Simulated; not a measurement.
# Timings for TiCl4: PBE, PBE0 and more

The system is a crystal of composition TiCl4. A run at the PBE0 level (20 atoms, 2×4×2 k mesh) took 7.0 min, on 6 threads of an Intel Xeon Platinum 8259CL (Cascade Lake).

Starting cell: 20 atoms, space group P2_1/c, edges of 9.879, 6.606 and 9.868 Å, angles of 90°, 102.1° and 90°, 31.49 Å³ per atom. Relaxations of cell and atoms, computed with an electronic-structure code. Settings: no spin polarisation. Hardware for each run: 4 threads of an Arm Neoverse V2.

| Method | Basis | k mesh | Relaxed volume (Å³/atom) | Gap (eV) | Wall time | Notes |
| --- | --- | --- | --- | --- | --- | --- |
| PBE | PAW, 420 eV | 4×4×4 | 41.79 | 3.49 | 9.8 min | also fields on a grid |
| r²SCAN | PAW, 500 eV | 2×4×2 | 32.03 | 3.73 | 1.8 min |  |

No cost ratio is given, since the runs differ in settings.

Another cell: 20 atoms, space group P2_1/c, edges of 9.909, 6.632 and 9.932 Å, angles of 90°, 102° and 90°, 31.93 Å³ per atom. Single point with forces, stress, DOS, Bader charges, populations and fields on a grid, run with an electronic-structure code. Settings: plane waves to 420 eV with PAW (an earlier set); a 2×4×2 k mesh; no spin polarisation. PBE0 took 7.0 min on 6 threads of an Intel Xeon Platinum 8259CL (Cascade Lake). Result: gap 5.51 eV, pressure −0.1 GPa, largest force 0.256 eV/Å.

The PBE0 run was launched with `dft run input.yaml --threads 6 --pin off --max-ram 14336MiB --backend cpu --events-out ev --progress --plain --runs-dir out`.

Times are wall-clock times, each measured once on a shared host, where other jobs can slow it. The program was a development build of December 2026, and later builds may differ in speed. Gaps are read on the k mesh, which can miss the band edges. Results belong to these settings; their convergence is not shown here.
